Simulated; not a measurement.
# CH2ClFGa: results and run times by method

CH2ClFGa has 6 atoms, and is taken here with a charge of −1 and with spin multiplicity 1. A run at the r²SCAN-D4/def2-SVPD level (124 basis functions) needed 2.5 s, on 2 threads of an Arm Neoverse V2. Every run below took under ten seconds.

Neighbour distances: Ga–Cl 2.71 Å, Ga–F 1.93 Å, C–Cl 1.85 Å, C–H 1.13 Å. Single points, computed with an electronic-structure code. Hardware for each run: 2 threads of an Arm Neoverse V2.
- r²SCAN-D4 (def2-SVPD, 124 functions; no search from other starts): 2.5 s; energy −2523.66089 hartree, HOMO–LUMO gap 2.62 eV
- HF (STO-3G, 39 functions): 0.86 s; energy −2491.79659 hartree

No cost ratio is given, since the runs differ in settings. The highest filled level lies above zero in at least one run, where the extra charge is then held only by the finite basis.

The r²SCAN-D4/def2-SVPD run was launched with `dft run input.yaml --threads 2 --pin off --max-ram 4350MiB --events-out events.jsonl --progress --plain --runs-dir runs`.

Each time is the wall time of a single run on a shared host, where other jobs can slow it. The program was a development build of December 2026, and later builds may differ in speed. Unless noted, its times include a search for a lower state from other starts. The results hold for the settings shown, and need not be converged.
